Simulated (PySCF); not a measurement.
# What OPBE and PBE0 cost for C5H12N2

C5H12N2 (SMILES NCC(N)C1CC1) has 19 atoms, and is taken here as neutral and with spin multiplicity 1. An NMR calculation at the PBE0/def2-SVP level (158 basis functions) finished in 17 s in PySCF, on 1 thread of an Arm Neoverse V1.

Neighbour distances: C–N 1.45 to 1.46 Å, C–C 1.50 to 1.54 Å, N–H 1.01 to 1.02 Å, C–H 1.08 to 1.10 Å. NMR calculations, computed with PySCF 2.14.0 (with in-house routines). Settings: density fitting. Each one ran with 1 thread of an Arm Neoverse V1.

| Method | Basis | Mean C shielding (ppm) | Mean H shielding (ppm) | HOMO–LUMO gap (eV) | Wall time | Notes |
| --- | --- | --- | --- | --- | --- | --- |
| OPBE | pcSseg-0 (87 functions) | 162.7 | 32.32 | 5.78 | 13 s | also field gradients |
| PBE0 | def2-SVP (158 functions) | 166.6 | 31.07 | 8.07 | 17 s |  |

No cost ratio is given, since the runs differ in settings.

Times are wall-clock times, each measured once on a host shared with other jobs, which makes it rough. The results hold for the settings shown, and need not be converged.
